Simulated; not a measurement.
# What HF and r²SCAN cost for C6H9NO

C6H9NO (SMILES CCCc1ccno1) has 17 atoms, and is taken here as neutral and with spin multiplicity 1. A run at the r²SCAN-D4/def2-SVP level (157 basis functions) took 2.2 s, on 4 threads of an Arm Neoverse V1. Every run below took under ten seconds.

Neighbour distances include: N–O 1.35 Å, C–O 1.34 Å, C–N 1.30 Å, C–C 1.37 to 1.54 Å. Single points, run with an electronic-structure code. Each run used 4 threads of an Arm Neoverse V1.
- r²SCAN-D4 (def2-SVP, 157 functions; no search from other starts): 2.2 s; energy −363.50678 hartree
- HF (STO-3G, 49 functions): 0.22 s; energy −357.23772 hartree

No cost ratio is given, since the runs differ in settings.

The r²SCAN-D4/def2-SVP run was launched with `dft run input.yaml --threads 4 --pin off --max-ram 7830MiB --events-out events.jsonl --progress --plain --runs-dir runs`.

Times are wall-clock times, each measured once on a shared host, where other jobs can slow it. The program was a development build of December 2026, and later builds may differ in speed. Unless noted, its times include a search for a lower state from other starts. Results belong to these settings; their convergence is not shown here.
